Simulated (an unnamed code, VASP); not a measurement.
# How long does HSE06 take for TmI2?

The system is a crystal of composition TmI2. A run at the HSE06 level (3 atoms, 3×3×3 k mesh) needed 55 min in VASP, with 1 MPI rank on an Intel Xeon.

Cell: 3 atoms, space group I4/mmm, edges of 3.836, 3.836 and 7.350 Å, angles of 74.9°, 74.9° and 90°, 33.50 Å³ per atom. Single point with forces, stress and populations, computed with VASP 6.6.1. Settings: plane waves to 520 eV with PAW (I, Tm); a 3×3×3 k mesh; spin-polarised. HSE06 took 55 min with 1 MPI rank on an Intel Xeon. Result: gap 1.40 eV, pressure 3.7 GPa, net moment 1.00 μB.

The time of HSE06 includes a first step with PBE, which took 3.9 min.

Starting cell: 3 atoms, space group I4/mmm, edges of 5.484 Å, angles of 105.1°, 105.1° and 118.6°, 41.50 Å³ per atom. Relaxation of cell and atoms, computed with the unnamed code. Settings: plane waves to 690 eV with PAW (another set); a 4×4×4 k mesh; no spin polarisation; PBE. Result: relaxed volume 55.48 Å³/atom, no gap.

Each step of the HSE06 run was launched with `mpirun -np 1 vasp_std > vasp.out`.

Each time is the wall time of a single run on a host shared with other jobs, which makes it rough. The unnamed code was a development build of December 2026. Gaps are read on the k mesh, which can miss the band edges. Some runs may not have reached the lowest state. The results hold for the settings shown, and need not be converged.
